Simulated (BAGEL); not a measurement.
# The cost of calculations on CH3AlClO

CH3AlClO has 7 atoms, and is taken here with a charge of +1 and with spin multiplicity 1. A run at the B3LYP/def2-SVP level (79 basis functions) needed 6.9 s in BAGEL, on 1 thread of an Arm Neoverse V1.

Neighbour distances: Al–Cl 2.12 Å, Al–O 1.68 Å, C–O 1.40 Å, C–H 1.09 to 1.10 Å. Single points, computed with BAGEL 1.2.2. Settings: def2-SVP (79 functions); density fitting with qzvpp-jkfit. Each one ran with 1 thread of an Arm Neoverse V1.
- HF: 1.3 s; energy −815.36417 hartree, HOMO–LUMO gap 9.49 eV
- B3LYP: 6.9 s; energy −817.24203 hartree, HOMO–LUMO gap 2.39 eV
- PBE0: 6.6 s; energy −816.81194 hartree, HOMO–LUMO gap 2.94 eV

No ratio to HF is drawn for B3LYP or PBE0, because of a very short run.

The B3LYP run was launched with `BAGEL_NUM_THREADS=1 BAGEL input.json > input.out`.

Each time is the wall time of a single run on a shared host, where other jobs can slow it. The results hold for the settings shown, and need not be converged.
